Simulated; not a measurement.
# YCu: results and run times by method

YCu (SMILES [Cu][Y]) has 2 atoms, and is taken here as neutral and with spin multiplicity 1. A geometry optimisation at the B2PLYP/def2-TZVPP level (120 basis functions) took 40 s, on 2 threads of an Intel Xeon Platinum 8488C (Sapphire Rapids). Every run below took under a minute.

Neighbour distances at the start: Y–Cu 2.71 Å. Geometry optimisations, run with an electronic-structure code. Settings: def2-TZVPP (120 functions); core potential. Each one ran with 2 threads of an Intel Xeon Platinum 8488C (Sapphire Rapids).

| Method | Energy (hartree) | Dipole (D) | Wall time | Notes |
| --- | --- | --- | --- | --- |
| PBE-D4 | −1678.54221 | 1.18 | 18 s |  |
| r²SCAN-D4 | −1678.76194 | 0.87 | 40 s |  |
| B3LYP-D4 | −1678.84320 | 1.59 | 9.3 s |  |
| B2PLYP | −1678.41446 | – | 40 s | 9 frozen orbitals |

No ratio to PBE-D4 is drawn for r²SCAN-D4, B3LYP-D4 or B2PLYP, because of possibly different numbers of steps.

The B2PLYP run was launched with `dft run input.yaml --threads 2 --pin off --max-ram 5120MiB --backend cpu --events-out ev --progress --plain --runs-dir out`.

Times are wall-clock times, each measured once on a shared host, where other jobs can slow it. The times of the program are those of a development build of December 2026. Unless noted, its times include a search for a lower state from other starts. Results belong to these settings; their convergence is not shown here.
